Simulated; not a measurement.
# Timings for VW: PBE and r²SCAN

The system is a crystal of composition VW. A relaxation of cell and atoms at the r²SCAN level (2 atoms, 6×6×6 k mesh) needed 11 s, on 1 thread of an Arm Neoverse V2. Every run below took under a minute.

Starting cell: 2 atoms, space group Pm-3m, edges of 3.097 Å, angles of 90°, 14.86 Å³ per atom. Relaxations of cell and atoms, computed with an electronic-structure code. Settings: no spin polarisation.
- PBE (plane waves to 420 eV with PAW; 18×18×18 mesh): 30 s on 1 thread of an Intel Xeon Platinum 8488C (Sapphire Rapids); relaxed volume 14.63 Å³/atom, no gap
- r²SCAN (plane waves to 500 eV with PAW; 6×6×6 mesh): 11 s on 1 thread of an Arm Neoverse V2; relaxed volume 14.46 Å³/atom, no gap

No ratio is drawn from the two times, since the runs differ in hardware and settings.

The r²SCAN run was launched with `dft run input.yaml --threads 1 --pin off --max-ram 3072MiB --backend cpu --events-out ev --progress --plain --runs-dir out`.

Each time is the wall time of a single run on a host shared with other jobs, which makes it rough. The times of the program are those of a development build of December 2026. Results belong to these settings; their convergence is not shown here.
